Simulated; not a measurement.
# Timings for LiAlH4: PBE and r²SCAN

The system is a crystal of composition LiAlH4. A run at the r²SCAN level (18 atoms, 6×6×2 k mesh) needed 3.9 min, on 1 thread of an Arm Neoverse V1. Every run below took under five minutes.

Cell: 18 atoms, space group P3_121, edges of 5.055, 5.055 and 11.295 Å, angles of 90°, 90° and 120°, 13.89 Å³ per atom. Single points with forces and stress, run with an electronic-structure code. Settings: no spin polarisation. Hardware for each run: 1 thread of an Arm Neoverse V1.
- PBE (plane waves to 420 eV with PAW; 3×3×2 mesh): 3.7 s; gap 5.66 eV, pressure 0.0 GPa, largest force 0.010 eV/Å
- r²SCAN (plane waves to 500 eV with PAW; 6×6×2 mesh; also bands on a path, DOS and populations): 3.9 min; gap 5.98 eV, pressure −0.7 GPa, largest force 0.116 eV/Å

No ratio is drawn from the two times, since the runs differ in settings.

The r²SCAN run was launched with `dft run input.yaml --threads 1 --pin off --max-ram 2560MiB --backend cpu --events-out ev --progress --plain --runs-dir out`.

Each time is the wall time of a single run on a shared host, where other jobs can slow it. The program was a development build of December 2026, and later builds may differ in speed. Gaps are read on the k mesh, which can miss the band edges. The results hold for the settings shown, and need not be converged.
